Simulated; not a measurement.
AlSiH3S at 6 levels of theory: results, times and hardware

AlSiH3S has 6 atoms, and is taken here as neutral and with spin multiplicity 1. A run at the CCSD(T)/def2-TZVPP level (168 basis functions) took 19 s, on 2 threads of an Arm Neoverse V1. Every run below took under a minute.

Neighbour distances include: Si–S 2.42 Å, Al–S 2.35 Å, Al–Si 2.32 Å, S–H 1.35 Å. Single points, run with an electronic-structure code. Settings: def2-TZVPP (168 functions). Hardware for each run: 2 threads of an Arm Neoverse V1.

Method     Energy (hartree)  Correlation energy (hartree)  HOMO–LUMO gap (eV)  Wall time  Notes
PBE-D4     −931.47559        –                             –                   2.0 s
r²SCAN-D4  −931.84300        –                             –                   4.5 s
B3LYP-D4   −931.99320        –                             –                   3.1 s
PBE0-D4    −931.55377        –                             4.53                2.8 s
ωB97M-V    −931.85792        –                             –                   10 s
CCSD(T)    −930.56025        −0.44084                      –                   19 s       15 frozen orbitals

On like hardware and at like settings, r²SCAN-D4 took about 2.2 times as long as PBE-D4, ωB97M-V about 5.0 times and CCSD(T) about 9.2 times.

The CCSD(T) run was launched with:
    dft run in.yaml --threads 2 --pin off --events-out ev --progress --plain --max-ram 4352MiB

Each time is the wall time of a single run on a shared host, where other jobs can slow it. The times of the program are those of a development build of December 2026. Unless noted, its times include a search for a lower state from other starts. The results hold for the settings shown, and need not be converged.
